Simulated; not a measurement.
GaGeSiHCl at 3 levels of theory: results, times and hardware

GaGeSiHCl (SMILES Cl[Si]1=[Ge+][GaH]1) has 5 atoms, and is taken here with a charge of +1 and with spin multiplicity 1. A run at the CCSD(T)/def2-SVP level (105 basis functions) took 17 s, on 1 thread of an Intel Xeon 6975P-C (Granite Rapids). Every run below took under a minute.

Neighbour distances include: Ga–Ge 2.43 Å, Ge–Si 2.21 Å, Ga–Si 2.59 Å, Si–Cl 2.00 Å. Single points, computed with an electronic-structure code. Each one ran with 1 thread of an Intel Xeon 6975P-C (Granite Rapids).

Method   Basis                       Energy (hartree)  Correlation energy (hartree)  HOMO–LUMO gap (eV)  Wall time  Notes
PBE0     def2-TZVPD (206 functions)  −4751.13968       –                             2.84                12 s       also forces
MP2      def2-TZVPP (194 functions)  −4748.14497       −0.74306                      –                   9.6 s      28 frozen orbitals
CCSD(T)  def2-SVP (105 functions)    −4747.29855       −0.67490                      –                   17 s       28 frozen orbitals

No ratio to PBE0/def2-TZVPD is drawn for MP2/def2-TZVPP or CCSD(T)/def2-SVP, since the runs differ in settings.

The CCSD(T)/def2-SVP run was launched with:
    dft run input.yaml --threads 1 --pin off --max-ram 2610MiB --events-out events.jsonl --progress --plain --runs-dir runs

Times are wall-clock times, each measured once on a shared host, where other jobs can slow it. The program was a development build of December 2026, and later builds may differ in speed. Unless noted, its times include a search for a lower state from other starts. Results belong to these settings; their convergence is not shown here.
